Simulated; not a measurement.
# PbS: results and run times by method

The system is a crystal of composition PbS. A run at the HSE06 level (8 atoms, 4×4×2 k mesh) took 3.2 min, on 4 threads of an Arm Neoverse V2. Every run below took under five minutes.

Cell: 8 atoms, space group P2_1/m, edges of 5.871, 3.979 and 9.978 Å, angles of 90°, 89.3° and 90°, 29.14 Å³ per atom. Single points with forces, stress and bands on a path, run with an electronic-structure code. Settings: no spin polarisation. Each run used 4 threads of an Arm Neoverse V2.

| Method | Basis | k mesh | Gap (eV) | Pressure (GPa) | Largest force (eV/Å) | Wall time | Notes |
| --- | --- | --- | --- | --- | --- | --- | --- |
| PBE | PAW, 420 eV | 4×6×4 | 0.91 | 2.0 | 0.138 | 12 s |  |
| r²SCAN | PAW, 500 eV | 4×6×4 | 1.16 | 0.9 | 0.035 | 16 s |  |
| HSE06 | PAW, 420 eV | 4×4×2 | 1.57 | 0.6 | 0.189 | 3.2 min | also fields on a grid |
| PBE0 | PAW, 420 eV | 4×4×2 | 2.18 | 0.6 | 0.202 | 3.3 min |  |

No ratio to PBE is drawn for r²SCAN, HSE06 or PBE0, since the runs differ in settings.

Starting cell: 8 atoms, space group P2_1/m, edges of 5.873, 4.002 and 9.880 Å, angles of 90°, 86.6° and 90°, 28.97 Å³ per atom. Relaxation of cell and atoms, computed with an electronic-structure code. Settings: plane waves to 500 eV with PAW; a 4×6×2 k mesh; no spin polarisation. r²SCAN+rVV10 took 2.4 min on 4 threads of an Arm Neoverse V2. Result: relaxed volume 29.14 Å³/atom, gap 1.23 eV.

The HSE06 run was launched with `dft run input.yaml --threads 4 --pin off --max-ram 5529MiB --backend cpu --events-out ev --progress --plain --runs-dir out`.

Each time is the wall time of a single run on a host shared with other jobs, which makes it rough. The times of the program are those of a development build of December 2026. Gaps are read on the k mesh, which can miss the band edges. Results belong to these settings; their convergence is not shown here.
